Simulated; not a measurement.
# What PBE and CCSD(T) cost for Al2H3Cl

Al2H3Cl has 6 atoms, and is taken here with a charge of +1 and with spin multiplicity 2. A run at the CCSD(T)/def2-TZVPP level (168 basis functions) needed 51 s, on 2 threads of an Arm Neoverse V2. Every run below took under a minute.

Neighbour distances: Al–Cl 2.11 Å, Al–Al 2.60 Å, Al–H 1.59 Å. Single points, run with an electronic-structure code. Settings: unrestricted. Each run used 2 threads of an Arm Neoverse V2.

| Method | Basis | Energy (hartree) | Correlation energy (hartree) | Wall time | Notes |
| --- | --- | --- | --- | --- | --- |
| PBE-D4 | def2-TZVPP (168 functions) | −946.12961 | – | 4.2 s |  |
| r²SCAN-D4 | def2-TZVPP (168 functions) | −946.50485 | – | 11 s |  |
| B3LYP-D4 | def2-TZVPP (168 functions) | −946.66066 | – | 4.4 s |  |
| PBE0-D4 | def2-TZVPP (168 functions) | −946.20779 | – | 4.5 s |  |
| ωB97M-V | def2-TZVPP (168 functions) | −946.51537 | – | 14 s |  |
| B2PLYP | def2-TZVPP (168 functions) | −946.22046 | – | 7.5 s | 15 frozen orbitals |
| MP2 | def2-QZVPP (300 functions) | −945.21211 | −0.34571 | 19 s | 15 frozen orbitals |
| CCSD(T) | def2-TZVPP (168 functions) | −945.21629 | −0.37716 | 51 s | 15 frozen orbitals |

No ratio to PBE-D4/def2-TZVPP is drawn for the higher levels, because of different settings or searches for a lower state.

The CCSD(T)/def2-TZVPP run was launched with `dft run in.yaml --threads 2 --pin off --events-out ev --progress --plain --max-ram 4352MiB`.

Each time is the wall time of a single run on a shared host, where other jobs can slow it. The times of the program are those of a development build of December 2026. Unless noted, its times include a search for a lower state from other starts. The results hold for the settings shown, and need not be converged.
